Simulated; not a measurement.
# CH8BClSi2: results and run times by method

CH8BClSi2 (SMILES BC([SiH3])[SiH2]Cl) has 13 atoms, and is taken here as neutral and with spin multiplicity 1. A run at the CCSD(T)/def2-TZVPP level (300 basis functions) took 5.3 min, on 4 threads of an Arm Neoverse V1.

Neighbour distances include: Si–Cl 2.06 Å, Si–C 1.86 to 1.90 Å, B–C 1.54 Å, Si–H 1.48 to 1.49 Å. Single points, computed with an electronic-structure code. Each one ran with 4 threads of an Arm Neoverse V1.

| Method | Basis | Energy (hartree) | Correlation energy (hartree) | HOMO–LUMO gap (eV) | Dipole (D) | Wall time | Notes |
| --- | --- | --- | --- | --- | --- | --- | --- |
| PBE-D4 | def2-TZVPP (300 functions) | −1106.45340 | – | 4.88 | 1.67 | 4.3 s | also forces |
| r²SCAN-D4 | def2-TZVPP (300 functions) | −1106.92260 | – | 5.55 | 1.68 | 8.5 s | also forces |
| B3LYP-D4 | def2-TZVPP (300 functions) | −1107.13723 | – | 6.76 | 1.68 | 9.0 s | also forces |
| PBE0-D4 | def2-TZVPP (300 functions) | −1106.57110 | – | 7.16 | – | 6.0 s |  |
| ωB97X-V | def2-TZVPP (300 functions) | −1106.87689 | – | 11.70 | – | 14 s |  |
| B2PLYP | def2-TZVPP (300 functions) | −1106.60534 | – | – | – | 9.5 s | 17 frozen orbitals |
| MP2 | def2-QZVPP (564 functions) | −1105.48962 | −0.77389 | – | – | 42 s | 17 frozen orbitals |
| CCSD(T) | def2-TZVPP (300 functions) | −1105.50522 | −0.82356 | – | – | 5.3 min | 17 frozen orbitals |

With matching settings and hardware, r²SCAN-D4/def2-TZVPP took about 2.0 times as long as PBE-D4/def2-TZVPP, and B3LYP-D4/def2-TZVPP about 2.1 times. No ratio to PBE-D4/def2-TZVPP is drawn for the other higher levels, since the runs differ in settings.

The CCSD(T)/def2-TZVPP run was launched with `dft run in.yaml --threads 4 --pin off --events-out ev --progress --plain --max-ram 10444MiB`.

Times are wall-clock times, each measured once on a shared host, where other jobs can slow it. The times of the program are those of a development build of December 2026. Unless noted, its times include a search for a lower state from other starts. The results hold for the settings shown, and need not be converged.
